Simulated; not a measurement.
# What PBE and HSE06 cost for NaCd15S15

The system is a supercell of composition NaCd15S15. A run at the HSE06 level (31 atoms, 1×1×1 shifted k mesh) took 4.9 min, on 8 threads of an Arm Neoverse V1, building on an earlier run. Every run below took under ten minutes.

Cell: 31 atoms, edges of 8.328, 8.328 and 13.535 Å, angles of 90°, 90° and 120°, 26.22 Å³ per atom. Single points with forces, computed with an electronic-structure code. Settings: a 1×1×1 shifted k mesh; spin-polarised; total moment held. Each one ran with 8 threads of an Arm Neoverse V1.

| Method | Basis | Gap (eV) | Largest force (eV/Å) | Net moment (μB) | Wall time | Notes |
| --- | --- | --- | --- | --- | --- | --- |
| LDA | PAW (an earlier set), 420 eV | 0.40 | 0.342 | 1.00 | 19 s |  |
| PBE | PAW (an earlier set), 550 eV | 0.58 | 0.016 | 1.00 | 31 s |  |
| r²SCAN | PAW (an earlier set), 500 eV | 0.96 | 0.084 | 1.00 | 44 s |  |
| HSE06 | PAW (an earlier set), 420 eV | – | 0.150 | – | 4.9 min | started from an earlier run; also populations, field gradients and analysis of states |

No ratio to PBE is drawn for r²SCAN or HSE06, since the runs differ in settings. At one k point in this cell, the results of HSE06 may be off.

The HSE06 run was launched with `dft run input.yaml --threads 8 --pin off --max-ram 19783MiB --backend cpu --events-out ev --progress --plain --runs-dir out`.

Times are wall-clock times, each measured once on a shared host, where other jobs can slow it. The program was a development build of December 2026, and later builds may differ in speed. With spin, its times can include a search for a lower state. Gaps lie between the cell's highest filled and lowest empty level on the k mesh. The 1×1×1 mesh is coarse, and a denser one would cost more. Results belong to these settings; their convergence is not shown here.
